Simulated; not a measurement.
How long does r²SCAN take for BaNbO3?

The system is a crystal of composition BaNbO3. A relaxation of cell and atoms at the r²SCAN level (5 atoms, 10×10×10 k mesh) took 3.1 min, on 1 thread of an Arm Neoverse V2. Every run below took under five minutes.

Starting cell: 5 atoms, space group Pm-3m, edges of 4.134 Å, angles of 90°, 14.13 Å³ per atom. Relaxations of cell and atoms, computed with an electronic-structure code. Settings: a 10×10×10 k mesh.

Method  Basis        Relaxed volume (Å³/atom)  Gap (eV)  Net moment (μB)  Wall time  Hardware                                               Notes
PBE     PAW, 420 eV  14.00                     none      –                25 s       1 thread, Intel Xeon Platinum 8488C (Sapphire Rapids)  no spin polarisation
r²SCAN  PAW, 500 eV  13.79                     none      0.21             3.1 min    1 thread, Arm Neoverse V2                              spin-polarised; also populations

No ratio is drawn from the two times, since the runs differ in hardware and settings.

The r²SCAN run was launched with:
    dft run input.yaml --threads 1 --pin off --max-ram 2560MiB --backend cpu --events-out ev --progress --plain --runs-dir out

Times are wall-clock times, each measured once on a host shared with other jobs, which makes it rough. The program was a development build of December 2026, and later builds may differ in speed. With spin, its times can include a search for a lower state. Some runs may not have reached the lowest state. The results hold for the settings shown, and need not be converged.
